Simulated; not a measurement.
# Timings for CHOSe: PBE, CCSD(T) and more

CHOSe has 4 atoms, and is taken here as neutral and with spin multiplicity 2. A run at the CCSD(T)/def2-TZVPP level (124 basis functions) needed 68 s, on 2 threads of an Arm Neoverse V2.

Neighbour distances: Se–O 1.64 Å, C–Se 1.74 Å, C–H 1.08 Å. Single points, computed with an electronic-structure code. Settings: def2-TZVPP (124 functions); unrestricted. Each run used 2 threads of an Arm Neoverse V2.
- PBE-D4: 3.4 s; energy −2514.89880 hartree
- r²SCAN-D4: 7.0 s; energy −2515.30735 hartree
- B3LYP-D4: 3.9 s; energy −2515.40824 hartree
- PBE0-D4: 3.9 s; energy −2514.95793 hartree
- ωB97M-V: 14 s; energy −2515.18991 hartree
- CCSD(T) (11 frozen orbitals): 68 s; energy −2513.71904 hartree, correlation energy −0.66802 hartree

No ratio to PBE-D4 is drawn for the higher levels, because of different settings or searches for a lower state. ⟨S²⟩ of the unrestricted determinant reaches 1.46, against 0.75 for a pure spin state. The T1 diagnostic reaches 0.045, so coupled cluster is less dependable here than usual.

The CCSD(T) run was launched with `dft run in.yaml --threads 2 --pin off --events-out ev --progress --plain --max-ram 4352MiB`.

Times are wall-clock times, each measured once on a shared host, where other jobs can slow it. The program was a development build of December 2026, and later builds may differ in speed. Unless noted, its times include a search for a lower state from other starts. The results hold for the settings shown, and need not be converged.
